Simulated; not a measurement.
# CH6O3Si at 8 levels of theory: results, times and hardware

CH6O3Si (SMILES OC(O)O[SiH3]) has 11 atoms, and is taken here as neutral and with spin multiplicity 1. A run at the CCSD(T)/def2-TZVPP level (250 basis functions) needed 2.7 min, on 4 threads of an Arm Neoverse V1. Every run below took under five minutes.

Neighbour distances include: Si–O 1.66 Å, C–O 1.38 to 1.40 Å, Si–H 1.48 to 1.49 Å, O–H 0.96 to 0.97 Å. Single points, run with an electronic-structure code. Each one ran with 4 threads of an Arm Neoverse V1.

| Method | Basis | Energy (hartree) | Correlation energy (hartree) | HOMO–LUMO gap (eV) | Dipole (D) | Wall time | Notes |
| --- | --- | --- | --- | --- | --- | --- | --- |
| PBE-D4 | def2-TZVPP (250 functions) | −556.60348 | – | 6.56 | 1.07 | 2.4 s | also forces |
| r²SCAN-D4 | def2-TZVPP (250 functions) | −556.88349 | – | 7.38 | 1.10 | 4.5 s | also forces |
| PBE0-D4 | def2-TZVPP (250 functions) | −556.63693 | – | 8.98 | – | 2.7 s |  |
| ωB97M-V | def2-TZVPP (250 functions) | −556.93333 | – | 12.95 | 1.10 | 9.5 s | also forces |
| ωB97X-V | def2-TZVPP (250 functions) | −556.91071 | – | 13.43 | – | 7.0 s |  |
| B2PLYP | def2-TZVPP (250 functions) | −556.74090 | – | – | – | 4.8 s | 9 frozen orbitals |
| MP2 | def2-QZVPP (478 functions) | −556.16298 | −1.08708 | – | – | 21 s | 9 frozen orbitals |
| CCSD(T) | def2-TZVPP (250 functions) | −556.13097 | −1.07687 | – | – | 2.7 min | 9 frozen orbitals |

With matching settings and hardware, r²SCAN-D4/def2-TZVPP took about 1.9 times as long as PBE-D4/def2-TZVPP, and ωB97M-V/def2-TZVPP about 4.0 times. No ratio to PBE-D4/def2-TZVPP is drawn for the other higher levels, since the runs differ in settings.

The CCSD(T)/def2-TZVPP run was launched with `dft run in.yaml --threads 4 --pin off --events-out ev --progress --plain --max-ram 10444MiB`.

Each time is the wall time of a single run on a shared host, where other jobs can slow it. The times of the program are those of a development build of December 2026. Unless noted, its times include a search for a lower state from other starts. The results hold for the settings shown, and need not be converged.
